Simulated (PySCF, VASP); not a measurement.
# GeHF: results and run times by method

The system is GeHF in a periodic box. A run at the G₀W₀@PBE0 level (3 atoms, 1×1×1 k mesh) finished in 9.8 s in PySCF, on 2 threads of an Intel Xeon at 2.7 GHz, building on an earlier run.

Cell: 3 atoms, edges of 11.000, 12.000 and 10.000 Å, angles of 90°. Single points, computed with PySCF 2.14.0. Settings: Gaussian basis 6-31g* (all-electron); a 1×1×1 k mesh; no spin polarisation; integrals read from an earlier run. Hardware for each run: 2 threads of an Intel Xeon at 2.7 GHz.

| Method | Gap (eV) | Correlation energy (eV/atom) | Wall time | Notes |
| --- | --- | --- | --- | --- |
| RPA@PBE | – | −5.333 | 13 s | 10 frozen bands; time includes a second solve with a finite-size correction |
| G₀W₀@PBE0 | 8.89 | – | 9.8 s | 10 frozen bands |

No ratio is drawn from the two times, because of a start from an earlier run. The 8.89 eV of G₀W₀@PBE0 is a quasiparticle gap; its starting point has 4.42 eV.

The cell is the same as above. Single points with forces and stress, run with VASP 6.6.1. Settings: a 1×1×1 k mesh; no spin polarisation. Each one ran with 1 MPI rank on an Intel Xeon Platinum 8375C (Ice Lake).

| Method | Basis | Gap (eV) | Largest force (eV/Å) | Notes |
| --- | --- | --- | --- | --- |
| PBE | PAW (F, Ge_d, H), 520 eV | 2.46 | 0.729 |  |
| r²SCAN0 | PAW (F_s, Ge_d, H_s), 400 eV | 4.71 | 0.194 | PRECFOCK = Fast; also fields on a grid |

The G₀W₀@PBE0 run was launched with `OMP_NUM_THREADS=2 python -u run.py > log`.

Each time is the wall time of a single run on a host shared with other jobs, which makes it rough. Gaps lie between the cell's highest filled and lowest empty level on the k mesh. Results belong to these settings; their convergence is not shown here.
